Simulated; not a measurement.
# ZnGa2Se4 at 2 levels of theory: results, times and hardware

The system is a crystal of composition ZnGa2Se4. A relaxation of cell and atoms at the r²SCAN+rVV10 level (7 atoms, 8×8×8 k mesh) finished in 2.4 min, on 4 threads of an Arm Neoverse V1. Every run below took under five minutes.

Starting cell: 7 atoms, space group R-3m, edges of 13.015 Å, angles of 17°, 23.50 Å³ per atom. Relaxation of cell and atoms, run with an electronic-structure code. Settings: plane waves to 500 eV with PAW; an 8×8×8 k mesh; no spin polarisation. r²SCAN+rVV10 took 2.4 min on 4 threads of an Arm Neoverse V1. Result: relaxed volume 23.40 Å³/atom, gap 0.68 eV.

Starting cell: 7 atoms, space group P1, edges of 12.932, 12.991 and 12.988 Å, angles of 17.4°, 17.1° and 17.3°, 23.86 Å³ per atom. Relaxation of cell and atoms, computed with an electronic-structure code. Settings: plane waves to 420 eV with PAW; a 6×6×6 k mesh; no spin polarisation. PBEsol took 3.6 min on 4 threads of an Arm Neoverse V1. Result: relaxed volume 23.50 Å³/atom, gap 0.13 eV.

The r²SCAN+rVV10 run was launched with `dft run input.yaml --threads 4 --pin off --max-ram 4608MiB --backend cpu --events-out ev --progress --plain --runs-dir out`.

Times are wall-clock times, each measured once on a host shared with other jobs, which makes it rough. The times of the program are those of a development build of December 2026. Gaps are read on the k mesh, which can miss the band edges. Results belong to these settings; their convergence is not shown here.
